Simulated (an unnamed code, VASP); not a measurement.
What PBE and r²SCAN cost for ScI

The system is a crystal of composition ScI. A run at the r²SCAN level (2 atoms, 8×8×8 k mesh) took 2.6 min in VASP, with 1 MPI rank on an Intel Xeon Platinum 8259CL (Cascade Lake).

Starting cell: 2 atoms, space group Pm-3m, edges of 4.066 Å, angles of 90°, 33.61 Å³ per atom. Relaxation of cell and atoms, run with the unnamed code. Further output: DOS, Bader charges, populations and fields on a grid. Settings: plane waves to 420 eV with fully relativistic PAW; an 8×8×8 k mesh; noncollinear spin; started from an earlier run; PBE+SOC. Result: relaxed volume 24.13 Å³/atom, no gap.

Another cell: 2 atoms, space group Pm-3m, edges of 4.021 Å, angles of 90°, 32.52 Å³ per atom. Single point with fields on a grid, run with VASP 6.6.1. Settings: plane waves to 550 eV with PAW (I, Sc_sv); an 8×8×8 k mesh; no spin polarisation. r²SCAN took 2.6 min with 1 MPI rank on an Intel Xeon Platinum 8259CL (Cascade Lake). Result: no gap, pressure −8.3 GPa.

The time of r²SCAN includes a first step with PBE, which took 41 s.

Each step of the r²SCAN run was launched with:
    mpirun -np 1 vasp_std > vasp.out

Times are wall-clock times, each measured once on a shared host, where other jobs can slow it. Results belong to these settings; their convergence is not shown here.
